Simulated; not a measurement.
The cost of calculations on C4H5BrO2

C4H5BrO2 (SMILES O=C(O)CC=CBr) has 12 atoms, and is taken here as neutral and with spin multiplicity 1. A run at the CCSD(T)/def2-SVP level (141 basis functions) needed 30 s, on 4 threads of an Arm Neoverse V2.

Neighbour distances include: C–Br 1.90 Å, C–O 1.22 to 1.36 Å, C–C 1.34 to 1.52 Å, O–H 0.98 Å. Single points, run with an electronic-structure code. Each one ran with 4 threads of an Arm Neoverse V2.

Method   Basis                       Energy (hartree)  Correlation energy (hartree)  Wall time  Notes
MP2      def2-TZVPP (304 functions)  −2878.02910       −1.38563                      7.5 s      15 frozen orbitals
CCSD(T)  def2-SVP (141 functions)    −2877.17375       −1.20154                      30 s       15 frozen orbitals

No cost ratio is given, since the runs differ in settings.

Another geometry was used too. Neighbour distances include: C–Br 1.90 Å, C–O 1.20 to 1.34 Å, C–C 1.32 to 1.51 Å, O–H 0.97 Å. Single point, run with an electronic-structure code. Settings: def2-SVP (141 functions); no search from other starts. r²SCAN-D4 took 1.4 s on 4 threads of an Arm Neoverse V2. Result: energy −2879.32444 hartree.

The CCSD(T)/def2-SVP run was launched with:
    dft run input.yaml --threads 4 --pin off --max-ram 7830MiB --events-out events.jsonl --progress --plain --runs-dir runs

Times are wall-clock times, each measured once on a shared host, where other jobs can slow it. The times of the program are those of a development build of December 2026. Unless noted, its times include a search for a lower state from other starts. The results hold for the settings shown, and need not be converged.
